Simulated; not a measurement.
# How long does MP2 take for CH3Br2NO?

CH3Br2NO (SMILES CBr.O=NBr) has 8 atoms, and is taken here as neutral and with spin multiplicity 1. A run at the MP2/aug-pcseg-1 level (168 basis functions) took 20 s, on 1 thread of an Intel Xeon at 2.7 GHz. Every run below took under a minute.

Neighbour distances: N–Br 1.98 Å, C–Br 1.93 Å, N–O 1.16 Å, C–H 1.09 Å. No bond of normal length joins CH3Br and NOBr, which come within 2.09 Å. Single points, computed with an electronic-structure code. Settings: aug-pcseg-1 (168 functions). Hardware for each run: 1 thread of an Intel Xeon at 2.7 GHz.

| Method | Energy (hartree) | Correlation energy (hartree) | Wall time | Notes |
| --- | --- | --- | --- | --- |
| SVWN5 | −5309.11316 | – | 4.2 s |  |
| HF | −5312.94083 | – | 9.3 s |  |
| B3LYP-D3(BJ)-ATM | −5317.57736 | – | 11 s |  |
| CAM-B3LYP | −5317.67972 | – | 14 s |  |
| PBE0 | −5316.70398 | – | 12 s |  |
| MP2 | −5313.73718 | −0.79630 | 20 s | 21 frozen orbitals |

At the same numerical settings on the same kind of machine, PBE0 took about 2.8 times as long as SVWN5. No ratio to SVWN5 is drawn for MP2, since the runs differ in settings.

The MP2 run was launched with `dft run in.yaml --threads 1 --pin off --max-ram 2610MiB --events-out events.jsonl --progress --plain --runs-dir runs`.

Each time is the wall time of a single run on a host shared with other jobs, which makes it rough. The times of the program are those of a development build of December 2026. Unless noted, its times include a search for a lower state from other starts. The results hold for the settings shown, and need not be converged.
